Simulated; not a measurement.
# LiSiOICl at 2 levels of theory: results, times and hardware

LiSiOICl has 5 atoms, and is taken here with a charge of +1 and with spin multiplicity 1. A run at the r²SCAN-D4/def2-SVP level (85 basis functions) needed 2.3 s, on 1 thread of an Intel Xeon Platinum 8488C (Sapphire Rapids).

Neighbour distances include: I–Cl 2.31 Å, Li–I 2.83 Å, Si–O 1.51 Å, Li–Cl 2.34 Å. Single points, run with an electronic-structure code. Each one ran with 1 thread of an Intel Xeon Platinum 8488C (Sapphire Rapids).

| Method | Basis | Energy (hartree) | Wall time | Notes |
| --- | --- | --- | --- | --- |
| r²SCAN-D4 | def2-SVP (85 functions) | −1129.69736 | 2.3 s | no search from other starts; core potential |
| HF | STO-3G (55 functions) | −7672.05300 | 0.70 s |  |

No cost ratio is given, since the runs differ in settings.

The r²SCAN-D4/def2-SVP run was launched with `dft run input.yaml --threads 1 --pin off --max-ram 2610MiB --events-out events.jsonl --progress --plain --runs-dir runs`.

Times are wall-clock times, each measured once on a host shared with other jobs, which makes it rough. The times of the program are those of a development build of December 2026. Unless noted, its times include a search for a lower state from other starts. Results belong to these settings; their convergence is not shown here.
